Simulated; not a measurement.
# The cost of calculations on GaSi47C48

The system is a supercell of composition GaSi47C48. A run at the HSE06 level (96 atoms, 1×1×1 shifted k mesh) finished in 52 s, on one NVIDIA H100 GPU and 4 threads of an AMD EPYC 7R13 (Zen 3), building on an earlier run. Every run below took under a minute.

Cell: 96 atoms, edges of 10.718, 10.718 and 10.129 Å, angles of 90°, 90° and 120°, 10.50 Å³ per atom. Single points with forces, run with an electronic-structure code. Settings: spin-polarised; total moment held. Hardware for each run: one NVIDIA H100 GPU and 4 threads of an AMD EPYC 7R13 (Zen 3).
- PBE (plane waves to 420 eV with PAW; 2×2×2 shifted mesh; started from an earlier run; also populations, field gradients and analysis of states): 20 s; gap 0.03 eV, largest force 0.302 eV/Å, net moment 1.00 μB
- r²SCAN (plane waves to 500 eV with PAW; 1×1×1 shifted mesh): 3.8 s; gap 0.14 eV, largest force 0.077 eV/Å, net moment 1.00 μB
- HSE06 (plane waves to 420 eV with PAW; 1×1×1 shifted mesh; started from an earlier run; also populations, field gradients and analysis of states): 52 s; largest force 0.285 eV/Å

No ratio to PBE is drawn for r²SCAN or HSE06, since the runs differ in settings. At one k point in this cell, the results of HSE06 may be off.

Each time is the wall time of a single run on a host shared with other jobs, which makes it rough. Other jobs may have used the GPU too. The program was a development build of December 2026, and later builds may differ in speed. With spin, its times can include a search for a lower state. Gaps lie between the cell's highest filled and lowest empty level on the k mesh. The results hold for the settings shown, and need not be converged.
